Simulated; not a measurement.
# BSi2H6 at 2 levels of theory: results, times and hardware

BSi2H6 (SMILES B[SiH2][SiH2]) has 9 atoms, and is taken here as neutral and with spin multiplicity 2. A run at the r²SCAN-D4/def2-SVP level (80 basis functions) needed 3.3 s, on 1 thread of an Intel Xeon Platinum 8259CL (Cascade Lake).

Neighbour distances: Si–Si 2.31 Å, B–Si 1.92 Å, Si–H 1.47 to 1.48 Å, B–H 1.17 Å. Single points, run with an electronic-structure code. Settings: unrestricted. Each one ran with 1 thread of an Intel Xeon Platinum 8259CL (Cascade Lake).

| Method | Basis | Energy (hartree) | Wall time | Notes |
| --- | --- | --- | --- | --- |
| r²SCAN-D4 | def2-SVP (80 functions) | −607.06850 | 3.3 s | no search from other starts |
| HF | STO-3G (29 functions) | −598.99013 | 0.28 s |  |

No cost ratio is given, since the runs differ in settings.

The r²SCAN-D4/def2-SVP run was launched with `dft run input.yaml --threads 1 --pin off --max-ram 2610MiB --events-out events.jsonl --progress --plain --runs-dir runs`.

Times are wall-clock times, each measured once on a host shared with other jobs, which makes it rough. The program was a development build of December 2026, and later builds may differ in speed. Unless noted, its times include a search for a lower state from other starts. The results hold for the settings shown, and need not be converged.
